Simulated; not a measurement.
# Timings for C2H7GaOSi: LDA, CCSD(T) and more

C2H7GaOSi (SMILES O[C]([GaH2])=C[SiH3]) has 12 atoms, and is taken here as neutral and with spin multiplicity 1. A run at the CCSD(T)/def2-TZVPP level (281 basis functions) took 3.2 min, on 4 threads of an Intel Xeon Platinum 8581C (Emerald Rapids).

Neighbour distances include: Ga–C 1.98 Å, Si–C 1.85 Å, C–O 1.37 Å, C–C 1.34 Å. Single points, computed with an electronic-structure code. Each one ran with 4 threads of an Intel Xeon Platinum 8581C (Emerald Rapids).

| Method | Basis | Energy (hartree) | Correlation energy (hartree) | HOMO–LUMO gap (eV) | Dipole (D) | Wall time | Notes |
| --- | --- | --- | --- | --- | --- | --- | --- |
| LDA | def2-TZVPP (281 functions) | −2364.52897 | – | 2.83 | – | 1.5 s |  |
| revPBE-D4 | def2-TZVPP (281 functions) | −2369.79493 | – | 2.97 | – | 2.1 s |  |
| B97M-V | def2-TZVPP (281 functions) | −2369.55416 | – | 3.23 | – | 6.5 s |  |
| r²SCAN-D4 | def2-TZVPP (281 functions) | −2369.89314 | – | 3.32 | 1.52 | 4.2 s | also forces |
| CAM-B3LYP-D4 | def2-TZVPP (281 functions) | −2370.07713 | – | 6.97 | – | 3.9 s |  |
| HSE06-D4 | def2-TZVPP (281 functions) | −2369.45016 | – | 4.05 | – | 3.7 s |  |
| PBE0-D4 | def2-TZVPP (281 functions) | −2369.46622 | – | 4.81 | – | 3.3 s |  |
| PBE-QIDH | def2-TZVPP (281 functions) | −2369.01115 | – | – | – | 6.0 s | 17 frozen orbitals |
| MP2 | def2-QZVPP (540 functions) | −2368.15036 | −1.21686 | – | – | 27 s | 17 frozen orbitals |
| RPA@PBE | def2-TZVPP (281 functions) | −2368.31344 | −1.51982 | – | – | 5.5 s | 17 frozen orbitals |
| CCSD(T) | def2-TZVPP (281 functions) | −2367.87550 | −0.99870 | – | – | 3.2 min | 17 frozen orbitals |

On like hardware and at like settings, PBE-QIDH/def2-TZVPP took about 4.1 times as long as LDA/def2-TZVPP, RPA@PBE/def2-TZVPP about 3.8 times and CCSD(T)/def2-TZVPP about 130 times. No ratio to LDA/def2-TZVPP is drawn for r²SCAN-D4/def2-TZVPP or MP2/def2-QZVPP, since the runs differ in settings.

The CCSD(T)/def2-TZVPP run was launched with `dft run in.yaml --threads 4 --pin off --events-out ev --progress --plain --max-ram 10444MiB`.

Times are wall-clock times, each measured once on a host shared with other jobs, which makes it rough. The program was a development build of December 2026, and later builds may differ in speed. Unless noted, its times include a search for a lower state from other starts. Results belong to these settings; their convergence is not shown here.
